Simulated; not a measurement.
# Timings for CH5AlO: BLYP and PBE0

CH5AlO has 8 atoms, and is taken here as neutral and with spin multiplicity 1. A geometry optimisation at the PBE0-D4/6-31G* level (59 basis functions) finished in 27 s, on 2 threads of an AMD EPYC 7R43 (Zen 3). Every run below took under a minute.

Neighbour distances at the start: Al–C 1.99 Å, O–H 0.97 Å, C–H 1.10 Å. No bond of normal length joins CH3Al and H2O, which come within 2.82 Å. Geometry optimisation, computed with an electronic-structure code. Settings: 6-31G* (59 functions); unrestricted. PBE0-D4 took 27 s on 2 threads of an AMD EPYC 7R43 (Zen 3). Result: energy −358.47182 hartree, dipole 4.70 D.

Neighbour distances at the start: Al–C 2.01 Å, O–H 0.98 to 0.99 Å, C–H 1.11 to 1.12 Å. No bond of normal length joins CH3Al and H2O, which come within 2.76 Å. Geometry optimisation, run with an electronic-structure code. Settings: def2-SVP (71 functions). BLYP-D4 took 40 s on 1 thread of an Arm Neoverse V1. Result: energy −358.54158 hartree, dipole 4.53 D.

The PBE0-D4/6-31G* run was launched with `dft run input.yaml --threads 2 --pin off --max-ram 3072MiB --backend cpu --events-out ev --progress --plain --runs-dir out`.

Times are wall-clock times, each measured once on a host shared with other jobs, which makes it rough. The program was a development build of December 2026, and later builds may differ in speed. Unless noted, its times include a search for a lower state from other starts. The results hold for the settings shown, and need not be converged.
